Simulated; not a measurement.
# What HF and r²SCAN cost for BSiPH6O

BSiPH6O (SMILES BPO[SiH3]) has 10 atoms, and is taken here as neutral and with spin multiplicity 1. A run at the r²SCAN-D4/def2-SVP level (94 basis functions) needed 2.0 s, on 2 threads of an AMD EPYC (Zen 3). Every run below took under ten seconds.

Neighbour distances include: P–O 1.65 Å, Si–O 1.63 Å, B–P 1.85 Å, P–H 1.40 Å. Single points, computed with an electronic-structure code. Each run used 2 threads of an AMD EPYC (Zen 3).
- r²SCAN-D4 (def2-SVP, 94 functions; no search from other starts): 2.0 s; energy −734.13136 hartree
- HF (STO-3G, 34 functions): 0.37 s; energy −724.20461 hartree

No ratio is drawn from the two times, since the runs differ in settings.

The r²SCAN-D4/def2-SVP run was launched with `dft run input.yaml --threads 2 --pin off --max-ram 4350MiB --events-out events.jsonl --progress --plain --runs-dir runs`.

Times are wall-clock times, each measured once on a shared host, where other jobs can slow it. The program was a development build of December 2026, and later builds may differ in speed. Unless noted, its times include a search for a lower state from other starts. The results hold for the settings shown, and need not be converged.
